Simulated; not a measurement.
# C3H7FO3Si: results and run times by method

C3H7FO3Si (SMILES O[SiH]1OCC(F)CO1) has 15 atoms, and is taken here as neutral and with spin multiplicity 1. A run at the CCSD(T)/def2-SVP level (151 basis functions) finished in 38 s, on 4 threads of an Arm Neoverse V2.

Neighbour distances include: Si–O 1.65 to 1.67 Å, C–F 1.40 Å, C–O 1.41 Å, C–C 1.52 Å. Single points, run with an electronic-structure code. Each one ran with 4 threads of an Arm Neoverse V2.

| Method | Basis | Energy (hartree) | Correlation energy (hartree) | Wall time | Notes |
| --- | --- | --- | --- | --- | --- |
| MP2 | def2-TZVPP (357 functions) | −732.54797 | −1.56603 | 8.4 s | 12 frozen orbitals |
| CCSD(T) | def2-SVP (151 functions) | −731.64307 | −1.31487 | 38 s | 12 frozen orbitals |

No ratio is drawn from the two times, since the runs differ in settings.

Another geometry was used too. Neighbour distances include: Si–O 1.61 to 1.64 Å, C–F 1.38 Å, C–O 1.39 Å, C–C 1.53 Å. Single point, run with an electronic-structure code. Settings: def2-SVP (151 functions); no search from other starts. r²SCAN-D4 took 1.6 s on 4 threads of an Arm Neoverse V2. Result: energy −732.97517 hartree.

The CCSD(T)/def2-SVP run was launched with `dft run input.yaml --threads 4 --pin off --max-ram 7830MiB --events-out events.jsonl --progress --plain --runs-dir runs`.

Each time is the wall time of a single run on a shared host, where other jobs can slow it. The program was a development build of December 2026, and later builds may differ in speed. Unless noted, its times include a search for a lower state from other starts. The results hold for the settings shown, and need not be converged.
